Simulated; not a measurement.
How long does CCSD(T) take for C2H7GaS?

C2H7GaS has 11 atoms, and is taken here as neutral and with spin multiplicity 1. A run at the CCSD(T)/def2-TZVPP level (250 basis functions) took 3.0 min, on 4 threads of an Arm Neoverse V1. Every run below took under five minutes.

Neighbour distances include: Ga–S 2.61 Å, Ga–C 1.98 Å, C–S 1.85 Å, C–C 1.51 Å. Single points, computed with an electronic-structure code. Hardware for each run: 4 threads of an Arm Neoverse V1.

Method     Basis                       Energy (hartree)  Correlation energy (hartree)  HOMO–LUMO gap (eV)  Dipole (D)  Wall time  Notes
BLYP-D4    def2-TZVPP (250 functions)  −2403.52603       –                             4.25                –           2.5 s
revPBE-D4  def2-TZVPP (250 functions)  −2403.28429       –                             4.36                –           2.4 s
B97M-V     def2-TZVPP (250 functions)  −2403.03138       –                             4.69                –           12 s
r²SCAN-D4  def2-TZVPP (250 functions)  −2403.40910       –                             4.80                1.67        6.0 s      also forces
BHLYP-D4   def2-TZVPP (250 functions)  −2403.42129       –                             7.87                –           4.0 s
HSE06-D4   def2-TZVPP (250 functions)  −2402.99606       –                             5.40                –           4.0 s
PBE0-D4    def2-TZVPP (250 functions)  −2403.00994       –                             6.15                –           3.8 s
B2PLYP     def2-TZVPP (250 functions)  −2402.92038       –                             –                   –           7.0 s      16 frozen orbitals
MP2        def2-QZVPP (483 functions)  −2401.72221       −1.05970                      –                   –           29 s       16 frozen orbitals
RPA@PBE    def2-TZVPP (250 functions)  −2401.83323       −1.29153                      –                   –           6.0 s      16 frozen orbitals
CCSD(T)    def2-TZVPP (250 functions)  −2401.45710       −0.84999                      –                   –           3.0 min    16 frozen orbitals

At the same numerical settings on the same kind of machine, B2PLYP/def2-TZVPP took about 2.8 times as long as BLYP-D4/def2-TZVPP, RPA@PBE/def2-TZVPP about 2.4 times and CCSD(T)/def2-TZVPP about 73 times. No ratio to BLYP-D4/def2-TZVPP is drawn for r²SCAN-D4/def2-TZVPP or MP2/def2-QZVPP, since the runs differ in settings.

The CCSD(T)/def2-TZVPP run was launched with:
    dft run in.yaml --threads 4 --pin off --events-out ev --progress --plain --max-ram 10444MiB

Each time is the wall time of a single run on a shared host, where other jobs can slow it. The times of the program are those of a development build of December 2026. Unless noted, its times include a search for a lower state from other starts. The results hold for the settings shown, and need not be converged.
